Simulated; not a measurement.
What HF and r²SCAN cost for C7H6N2

C7H6N2 (SMILES C#Cn1nccc1C=C) has 15 atoms, and is taken here as neutral and with spin multiplicity 1. A run at the r²SCAN-D4/def2-SVP level (156 basis functions) needed 9.9 s, on 2 threads of an AMD EPYC (Zen 3). Every run below took under a minute.

Neighbour distances: N–N 1.34 Å, C–N 1.32 to 1.37 Å, C–C 1.20 to 1.44 Å, C–H 1.05 to 1.08 Å. Single points, computed with an electronic-structure code. Hardware for each run: 2 threads of an AMD EPYC (Zen 3).

Method     Basis                     Energy (hartree)  HOMO–LUMO gap (eV)  Wall time  Notes
r²SCAN-D4  def2-SVP (156 functions)  −379.23002        3.86                9.9 s      no search from other starts
HF         STO-3G (51 functions)     −372.62965        –                   1.9 s

No ratio is drawn from the two times, since the runs differ in settings.

The r²SCAN-D4/def2-SVP run was launched with:
    dft run input.yaml --threads 2 --pin off --max-ram 5220MiB --events-out events.jsonl --progress --plain --runs-dir runs

Each time is the wall time of a single run on a host shared with other jobs, which makes it rough. The times of the program are those of a development build of December 2026. Unless noted, its times include a search for a lower state from other starts. Results belong to these settings; their convergence is not shown here.
